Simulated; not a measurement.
# The cost of calculations on GeSOF2

GeSOF2 (SMILES F[S]1=[Ge]([F])[O]1) has 5 atoms, and is taken here as neutral and with spin multiplicity 1. A run at the CCSD(T)/def2-SVP level (92 basis functions) needed 13 s, on 1 thread of an Arm Neoverse V1.

Neighbour distances include: Ge–S 2.50 Å, Ge–F 1.75 Å, Ge–O 1.95 Å, S–F 1.63 Å. Single points, computed with an electronic-structure code. Hardware for each run: 1 thread of an Arm Neoverse V1.
- PBE0 (def2-TZVPD, 220 functions; also forces): 17 s; energy −2749.61042 hartree, HOMO–LUMO gap 5.50 eV, dipole 2.80 D
- MP2 (def2-TZVPP, 183 functions; 17 frozen orbitals): 7.5 s; energy −2747.92456 hartree, correlation energy −1.14551 hartree
- CCSD(T) (def2-SVP, 92 functions; 17 frozen orbitals): 13 s; energy −2746.93278 hartree, correlation energy −0.93555 hartree

No ratio to PBE0/def2-TZVPD is drawn for MP2/def2-TZVPP or CCSD(T)/def2-SVP, since the runs differ in settings.

Another geometry was used too. Neighbour distances include: Ge–S 2.40 Å, Ge–F 1.81 Å, Ge–O 2.00 Å, S–F 1.66 Å. Single point, run with an electronic-structure code. Settings: def2-SVP (92 functions); no search from other starts. r²SCAN-D4 took 3.3 s on 1 thread of an Arm Neoverse V1. Result: energy −2749.35779 hartree.

The CCSD(T)/def2-SVP run was launched with `dft run input.yaml --threads 1 --pin off --max-ram 2610MiB --events-out events.jsonl --progress --plain --runs-dir runs`.

Times are wall-clock times, each measured once on a host shared with other jobs, which makes it rough. The program was a development build of December 2026, and later builds may differ in speed. Unless noted, its times include a search for a lower state from other starts. Results belong to these settings; their convergence is not shown here.
